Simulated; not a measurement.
# Timings for C6H19NZr2: PBE and PBE0

C6H19NZr2 has 28 atoms, and is taken here with a charge of −1 and with spin multiplicity 2. A run at the PBE0-D4/def2-TZVP level (411 basis functions) finished in 4.3 min, on 4 threads of an Arm Neoverse V2. Every run below took under five minutes.

Neighbour distances include: Zr–Zr 3.60 Å, Zr–N 2.04 Å, Zr–C 2.23 Å, N–H 1.04 Å. Single points, run with an electronic-structure code. Settings: def2-TZVP (411 functions); unrestricted; no search from other starts; core potential. Each run used 4 threads of an Arm Neoverse V2.

| Method | Energy (hartree) | Wall time | Notes |
| --- | --- | --- | --- |
| PBE-D4 | −388.74584 | 57 s | started from an earlier run |
| PBE0-D4 | −388.73137 | 4.3 min |  |

No cost ratio is given, since the runs differ in settings. The highest filled level lies above zero in at least one run, where the extra charge is then held only by the finite basis.

The PBE0-D4 run was launched with `dft run in.yaml --threads 4 --pin off --events-out ev --progress --plain --max-ram 6963MiB`.

Each time is the wall time of a single run on a host shared with other jobs, which makes it rough. The program was a development build of December 2026, and later builds may differ in speed. Results belong to these settings; their convergence is not shown here.
